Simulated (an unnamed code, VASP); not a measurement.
What r²SCAN cost for Lu2CCl2

The system is a crystal of composition Lu2CCl2. A relaxation of cell and atoms at the r²SCAN+rVV10 level (5 atoms, 10×10×10 k mesh) needed 3.6 min in the unnamed code, on 2 threads of an Arm Neoverse V1.

Starting cell: 5 atoms, space group I4/mmm, edges of 9.825 Å, angles of 161.8°, 161.8° and 25.9°, 18.57 Å³ per atom. Relaxation of cell and atoms, run with the unnamed code. Settings: plane waves to 500 eV with PAW; a 10×10×10 k mesh; no spin polarisation. r²SCAN+rVV10 took 3.6 min on 2 threads of an Arm Neoverse V1. Result: relaxed volume 18.14 Å³/atom, no gap.

The cell is the same as at the start above. Single point with forces and stress, computed with VASP 6.6.1. Settings: plane waves to 600 eV with PAW (C, Cl, Lu); an 8×8×8 k mesh; no spin polarisation; PBEsol, with 1 MPI rank on an AMD EPYC (Zen 5). Result: no gap, pressure 0.4 GPa, largest force 0.035 eV/Å.

The r²SCAN+rVV10 run was launched with:
    dft run input.yaml --threads 2 --pin off --max-ram 2211MiB --backend cpu --events-out ev --progress --plain --runs-dir out

Times are wall-clock times, each measured once on a host shared with other jobs, which makes it rough. The times of the unnamed code are those of a development build of December 2026. Results belong to these settings; their convergence is not shown here.
